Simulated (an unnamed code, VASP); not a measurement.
# Timings for ZnAl15N16: PBE, HSE06 and more

The system is a supercell of composition ZnAl15N16 with a charge of +1 per cell. A run at the HSE06 level (32 atoms, 1×1×1 shifted k mesh) finished in 26 s in the unnamed code, on one NVIDIA H100 GPU and 2 threads of an AMD EPYC 7R13 (Zen 3), building on an earlier run.

Cell: 32 atoms, edges of 6.260, 6.260 and 10.036 Å, angles of 90°, 90° and 120°, 10.65 Å³ per atom. Single points with forces, run with the unnamed code. Settings: a 1×1×1 shifted k mesh; spin-polarised; total moment held. Each run used one NVIDIA H100 GPU and 2 threads of an AMD EPYC 7R13 (Zen 3).

| Method | Basis | Gap (eV) | Largest force (eV/Å) | Net moment (μB) | Wall time | Notes |
| --- | --- | --- | --- | --- | --- | --- |
| LDA | PAW, 420 eV | 0.23 | 0.189 | 2.00 | 8.0 s |  |
| PBE | PAW, 550 eV | 0.31 | 0.011 | 2.00 | 3.6 s |  |
| r²SCAN | PAW, 500 eV | 0.50 | 0.240 | 2.00 | 3.8 s |  |
| HSE06 | PAW, 420 eV | 1.28 | 0.494 | 2.00 | 26 s | started from an earlier run; also populations, field gradients and analysis of states |

No ratio to PBE is drawn for r²SCAN or HSE06, since the runs differ in settings. From LDA to HSE06 the gap goes from 0.23 to 1.28 eV. At one k point in this cell, the results of HSE06 may be off.

Another structure of this composition: 32 atoms, edges of 6.260, 6.260 and 10.035 Å, angles of 90°, 90° and 120°, 10.64 Å³ per atom. Single points with forces and stress, computed with VASP 6.6.1. Settings: a 1×1×1 shifted k mesh; no spin polarisation; symmetry off. Each run used 1 MPI rank on an Intel Xeon.

| Method | Basis | Largest force (eV/Å) | Notes |
| --- | --- | --- | --- |
| PBE | PAW (Al, N, Zn), 520 eV | 0.053 |  |
| r²SCAN | PAW (Al, N, Zn), 580 eV | 0.088 |  |
| HSE06 | PAW (Al, N, Zn), 520 eV | 0.311 | PRECFOCK = Fast |

r²SCAN and HSE06 include a first step with PBE.

Each step of the HSE06 (VASP) run was launched with `mpirun -np 1 vasp_std > vasp.out`.

Times are wall-clock times, each measured once on a shared host, where other jobs can slow it. Other jobs may have used the GPU too. The times of the unnamed code are those of a development build of December 2026. With spin, its times can include a search for a lower state. Gaps lie between the cell's highest filled and lowest empty level on the k mesh. The 1×1×1 mesh is coarse, and a denser one would cost more. Results belong to these settings; their convergence is not shown here.
